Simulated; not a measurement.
# B3Si: results and run times by method

B3Si has 4 atoms, and is taken here as neutral and with spin multiplicity 2. A run at the CCSD(T)/def2-TZVPP level (135 basis functions) took 16 s, on 4 threads of an Arm Neoverse V1, building on an earlier run. Every run below took under a minute.

Neighbour distances: B–Si 1.90 to 2.09 Å, B–B 1.56 to 1.58 Å. Single points, computed with an electronic-structure code. Settings: unrestricted; no search from other starts; started from an earlier run. Each run used 4 threads of an Arm Neoverse V1.
- PBE-D4 (def2-TZVP, 130 functions; also forces): 2.4 s; energy −363.56761 hartree, dipole 0.85 D
- r²SCAN-D4 (def2-TZVP, 130 functions): 3.1 s; energy −363.75149 hartree
- BHLYP-D4 (def2-TZVP, 130 functions): 1.8 s; energy −363.77065 hartree
- LC-ωPBE (def2-TZVP, 130 functions): 2.5 s; energy −363.61501 hartree
- PBE0-D4 (def2-TZVP, 130 functions): 1.6 s; energy −363.59355 hartree
- CCSD(T) (def2-TZVPP, 135 functions; 8 frozen orbitals): 16 s; energy −363.15743 hartree, correlation energy −0.39047 hartree

No ratio to PBE-D4/def2-TZVP is drawn for the higher levels, since the runs differ in settings. ⟨S²⟩ of the unrestricted determinant reaches 1.79, against 0.75 for a pure spin state. The T1 diagnostic reaches 0.075, so coupled cluster is less dependable here than usual.

The CCSD(T)/def2-TZVPP run was launched with `dft run in.yaml --threads 4 --pin off --events-out ev --progress --plain --max-ram 3916MiB`.

Each time is the wall time of a single run on a shared host, where other jobs can slow it. The program was a development build of December 2026, and later builds may differ in speed. Results belong to these settings; their convergence is not shown here.
